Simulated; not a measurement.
# LiMgP: results and run times by method

The system is a crystal of composition LiMgP. A relaxation of cell and atoms at the r²SCAN level (3 atoms, 8×8×8 k mesh) took 18 s, on 1 thread of an Arm Neoverse V1. Every run below took under a minute.

Starting cell: 3 atoms, space group F-43m, edges of 4.227 Å, angles of 60°, 17.80 Å³ per atom. Relaxations of cell and atoms, run with an electronic-structure code. Settings: an 8×8×8 k mesh; no spin polarisation. Each one ran with 1 thread of an Arm Neoverse V1.
- PBE (plane waves to 420 eV with PAW): 9.8 s; relaxed volume 18.08 Å³/atom, gap 1.54 eV
- r²SCAN (plane waves to 500 eV with PAW): 18 s; relaxed volume 17.89 Å³/atom, gap 1.90 eV

No cost ratio is given, since the runs differ in settings.

The r²SCAN run was launched with `dft run input.yaml --threads 1 --pin off --max-ram 2560MiB --backend cpu --events-out ev --progress --plain --runs-dir out`.

Each time is the wall time of a single run on a host shared with other jobs, which makes it rough. The program was a development build of December 2026, and later builds may differ in speed. Gaps are read on the k mesh, which can miss the band edges. Results belong to these settings; their convergence is not shown here.
